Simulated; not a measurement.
# What HF and r²SCAN cost for CBrCl2F

CBrCl2F has 5 atoms, and is taken here as neutral and with spin multiplicity 1. A run at the r²SCAN-D4/def2-SVP level (96 basis functions) took 11 s, on 1 thread of an AMD EPYC (Zen 3). Every run below took under a minute.

Neighbour distances: Br–Cl 2.61 Å, Cl–Cl 2.31 Å, C–Cl 1.56 Å, C–F 1.32 Å. Single points, computed with an electronic-structure code. Hardware for each run: 1 thread of an AMD EPYC (Zen 3).
- r²SCAN-D4 (def2-SVP, 96 functions; no search from other starts): 11 s; energy −3631.43663 hartree
- HF (STO-3G, 46 functions): 5.7 s; energy −3588.84182 hartree

No ratio is drawn from the two times, since the runs differ in settings. A busy host probably lengthened the run of HF/STO-3G.

The r²SCAN-D4/def2-SVP run was launched with `dft run input.yaml --threads 1 --pin off --max-ram 2610MiB --events-out events.jsonl --progress --plain --runs-dir runs`.

Times are wall-clock times, each measured once on a shared host, where other jobs can slow it. The program was a development build of December 2026, and later builds may differ in speed. Unless noted, its times include a search for a lower state from other starts. Results belong to these settings; their convergence is not shown here.
